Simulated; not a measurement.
# How long does PBE0 take for C2F2Si?

C2F2Si (SMILES [C]=C=[Si](F)F) has 5 atoms, and is taken here as neutral and with spin multiplicity 3, which need not be its ground state. A run at the PBE0/def2-TZVPD level (197 basis functions) finished in 51 s, on 1 thread of an AMD EPYC (Zen 3). Every run below took under a minute.

Neighbour distances: Si–F 1.60 Å, Si–C 1.84 Å, C–C 1.21 Å. Single points, computed with an electronic-structure code. Settings: unrestricted. Each run used 1 thread of an AMD EPYC (Zen 3).
- r²SCAN-D4 (def2-SVP, 74 functions; no search from other starts): 10 s; energy −564.81886 hartree
- HF (STO-3G, 29 functions): 3.6 s; energy −556.33364 hartree

No cost ratio is given, since the runs differ in settings. ⟨S²⟩ of the unrestricted determinant reaches 2.56, against 2.00 for a pure spin state. A busy host probably lengthened the run of HF/STO-3G.

Another geometry was used too. Neighbour distances: Si–F 1.58 Å, Si–C 1.67 Å, C–C 1.28 Å. Single point, computed with an electronic-structure code. Settings: def2-TZVPD (197 functions); unrestricted. PBE0 took 51 s on 1 thread of an AMD EPYC (Zen 3). Result: energy −564.97331 hartree.

The PBE0/def2-TZVPD run was launched with `dft run input.yaml --threads 1 --pin off --max-ram 2610MiB --events-out events.jsonl --progress --plain --runs-dir runs`.

Each time is the wall time of a single run on a shared host, where other jobs can slow it. The times of the program are those of a development build of December 2026. Unless noted, its times include a search for a lower state from other starts. Results belong to these settings; their convergence is not shown here.
